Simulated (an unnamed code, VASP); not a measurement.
How long does HSE06 take for PH4Br?

The system is a crystal of composition PH4Br. A run at the HSE06 level (12 atoms, 3×3×5 k mesh) finished in 6.6 min in VASP, on one NVIDIA H100 GPU and 1 MPI rank on an AMD EPYC 7R13 (Zen 3).

Starting cell: 12 atoms, space group P4/nmm, edges of 5.885, 5.885 and 4.250 Å, angles of 90°, 12.27 Å³ per atom. Relaxation of cell and atoms, computed with the unnamed code. Settings: plane waves to 500 eV with PAW; a 4×4×6 k mesh; no spin polarisation; r²SCAN+rVV10. Result: relaxed volume 12.71 Å³/atom, gap 4.59 eV.

Another cell: 12 atoms, space group P4/nmm, edges of 5.883, 5.883 and 4.257 Å, angles of 90°, 12.28 Å³ per atom. Single point with forces and stress, computed with VASP 6.6.1. Settings: plane waves to 520 eV with PAW (Br, H, P); a 3×3×5 k mesh; no spin polarisation. HSE06 (PRECFOCK = Fast) took 6.6 min on one NVIDIA H100 GPU and 1 MPI rank on an AMD EPYC 7R13 (Zen 3). Result: gap 5.56 eV, pressure −0.3 GPa, largest force 0.527 eV/Å.

The forces show that the atoms are well away from equilibrium. The time of HSE06 includes a first step with PBE, which took 31 s.

Each step of the HSE06 run was launched with:
    mpirun -np 1 vasp_std > vasp.out

Times are wall-clock times, each measured once on a shared host, where other jobs can slow it. Other jobs may have used the GPU too. The unnamed code was a development build of December 2026. Gaps are read on the k mesh, which can miss the band edges. Results belong to these settings; their convergence is not shown here.
